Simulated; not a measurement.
# Cs2Zr2Ru: results and run times by method

The system is a crystal of composition Cs2Zr2Ru. A run at the r²SCAN level (5 atoms, 8×8×4 k mesh) took 86 s, on 1 thread of an Arm Neoverse V2. Every run below took under five minutes.

Cell: 5 atoms, space group P4mm, edges of 4.404, 4.404 and 12.005 Å, angles of 90°, 46.57 Å³ per atom. Single points with forces and stress, run with an electronic-structure code. Settings: an 8×8×4 k mesh; no spin polarisation. Each one ran with 1 thread of an Arm Neoverse V2.
- PBE (plane waves to 420 eV with PAW; also bands on a path, DOS, Bader charges, populations and fields on a grid): 3.2 min; no gap, pressure 0.0 GPa, largest force 0.007 eV/Å
- r²SCAN (plane waves to 500 eV with PAW): 86 s; gap 0.06 eV, pressure −0.3 GPa, largest force 0.250 eV/Å

No ratio is drawn from the two times, since the runs differ in settings.

The r²SCAN run was launched with `dft run input.yaml --threads 1 --pin off --max-ram 2560MiB --backend cpu --events-out ev --progress --plain --runs-dir out`.

Times are wall-clock times, each measured once on a shared host, where other jobs can slow it. The program was a development build of December 2026, and later builds may differ in speed. Gaps are read on the k mesh, which can miss the band edges. Results belong to these settings; their convergence is not shown here.
